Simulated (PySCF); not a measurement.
How long does ωB97X take for C4H11BFO2?

C4H11BFO2 (SMILES CCCC[B-](O)(O)F) has 19 atoms, and is taken here with a charge of −1 and with spin multiplicity 1. A run at the ωB97X-D3(BJ)/ma-def2-SVP level (199 basis functions) needed 19 s in PySCF, on 1 thread of an Intel Xeon 6975P-C (Granite Rapids). Every run below took under a minute.

Neighbour distances include: B–F 1.48 Å, B–O 1.45 to 1.48 Å, C–C 1.52 to 1.53 Å, B–C 1.64 Å. Single points, run with PySCF 2.14.0 (with in-house routines). Settings: density fitting. Each run used 1 thread of an Intel Xeon 6975P-C (Granite Rapids).

Method        Basis                        Energy (hartree)  HOMO–LUMO gap (eV)  Wall time  Notes
M06-2X        def2-SVP (167 functions)     −433.96295        10.56               25 s       continuum solvent, dimethylsulfoxide
ωB97X-D3(BJ)  ma-def2-SVP (199 functions)  −434.34026        10.57               19 s       continuum solvent, water

No cost ratio is given, since the runs differ in settings.

Each time is the wall time of a single run on a shared host, where other jobs can slow it. Results belong to these settings; their convergence is not shown here.
